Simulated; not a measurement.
What PBEsol and HSE06 cost for Al46C2N48

The system is a supercell of composition Al46C2N48 with a charge of +2 per cell. A run at the HSE06 level (96 atoms, 1×1×1 shifted k mesh) took 65 s, on one NVIDIA H100 GPU and 2 threads of an AMD EPYC 7R13 (Zen 3). Every run below took under five minutes.

Cell: 96 atoms, edges of 9.341, 10.787 and 9.967 Å, angles of 90°, 10.46 Å³ per atom. Single point with forces, populations, fields on a grid and analysis of states, run with an electronic-structure code. Settings: plane waves to 420 eV with PAW; a 1×1×1 shifted k mesh; no spin polarisation; symmetry off. HSE06 took 65 s on one NVIDIA H100 GPU and 2 threads of an AMD EPYC 7R13 (Zen 3). Result: gap 3.54 eV, largest force 0.494 eV/Å.

Starting cell: 96 atoms, edges of 9.341, 10.787 and 9.967 Å, angles of 90°, 10.46 Å³ per atom. Its atoms' positions may differ from those above. Relaxation of the atoms, computed with an electronic-structure code. Further output: populations. Settings: plane waves to 420 eV with PAW; a 1×1×1 shifted k mesh; no spin polarisation; symmetry off. PBEsol took 67 s on one NVIDIA H100 GPU and 2 threads of an AMD EPYC 7R13 (Zen 3). Result: gap 2.26 eV.

The HSE06 run was launched with:
    dft run in.yaml --threads 2 --pin off --max-ram 30400MiB --runs-dir r --events-out ev --progress --plain --backend cuda --devices 0, --max-vram 18GiB

Each time is the wall time of a single run on a host shared with other jobs, which makes it rough. Other jobs may have used the GPU too. The program was a development build of December 2026, and later builds may differ in speed. Gaps lie between the cell's highest filled and lowest empty level on the k mesh. The results hold for the settings shown, and need not be converged.
